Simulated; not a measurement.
GeSi2H5F2: results and run times by method

GeSi2H5F2 (SMILES F[SiH]1[SiH2][F+][GeH2]1) has 10 atoms, and is taken here with a charge of +1 and with spin multiplicity 1. A run at the CCSD(T)/def2-SVP level (121 basis functions) needed 19 s, on 2 threads of an Arm Neoverse V2.

Neighbour distances include: Ge–Si 2.42 Å, Ge–F 2.03 Å, Si–Si 2.36 Å, Si–F 1.61 to 1.77 Å. Single points, computed with an electronic-structure code. Each one ran with 2 threads of an Arm Neoverse V2.

Method   Basis                       Energy (hartree)  Correlation energy (hartree)  HOMO–LUMO gap (eV)  Wall time  Notes
PBE0     def2-SVPD (172 functions)   −2857.21105       –                             5.75                7.5 s      also forces
MP2      def2-TZVPP (264 functions)  −2855.94807       −0.96702                      –                   9.0 s      21 frozen orbitals
CCSD(T)  def2-SVP (121 functions)    −2855.07496       −0.82910                      –                   19 s       21 frozen orbitals

No ratio to PBE0/def2-SVPD is drawn for MP2/def2-TZVPP or CCSD(T)/def2-SVP, since the runs differ in settings.

The CCSD(T)/def2-SVP run was launched with:
    dft run input.yaml --threads 2 --pin off --max-ram 4350MiB --events-out events.jsonl --progress --plain --runs-dir runs

Each time is the wall time of a single run on a host shared with other jobs, which makes it rough. The program was a development build of December 2026, and later builds may differ in speed. Unless noted, its times include a search for a lower state from other starts. Results belong to these settings; their convergence is not shown here.
